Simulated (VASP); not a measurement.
# Na: results and run times by method

The system is a periodic cell of composition Na. A run at the r²SCAN level (1 atom, 1×1×1 k mesh) took 23 min in VASP, with 1 MPI rank on an Intel Xeon.

Cell: 1 atom, edges of 15.000, 15.500 and 16.000 Å, angles of 90°. Single points with populations, computed with VASP 6.6.1. Settings: a 1×1×1 k mesh; spin-polarised; symmetry off. Each one ran with 1 MPI rank on an Intel Xeon.

| Method | Basis | Gap (eV) | Net moment (μB) | Wall time | Notes |
| --- | --- | --- | --- | --- | --- |
| PBEsol | PAW (Na_pv), 400 eV | 1.62 | 1.00 | 7.1 min |  |
| RPBE | PAW (Na_pv), 400 eV | 1.40 | 1.00 | 7.2 min |  |
| r²SCAN | PAW (Na_pv), 440 eV | 1.39 | 1.00 | 23 min | also fields on a grid |

No ratio to PBEsol is drawn for r²SCAN, since the runs differ in settings. The time of r²SCAN includes a first step with PBE, which took 7.8 min.

Each step of the r²SCAN run was launched with `mpirun -np 1 vasp_gam > vasp.out`.

Times are wall-clock times, each measured once on a host shared with other jobs, which makes it rough. Gaps lie between the cell's highest filled and lowest empty level on the k mesh. Results belong to these settings; their convergence is not shown here.
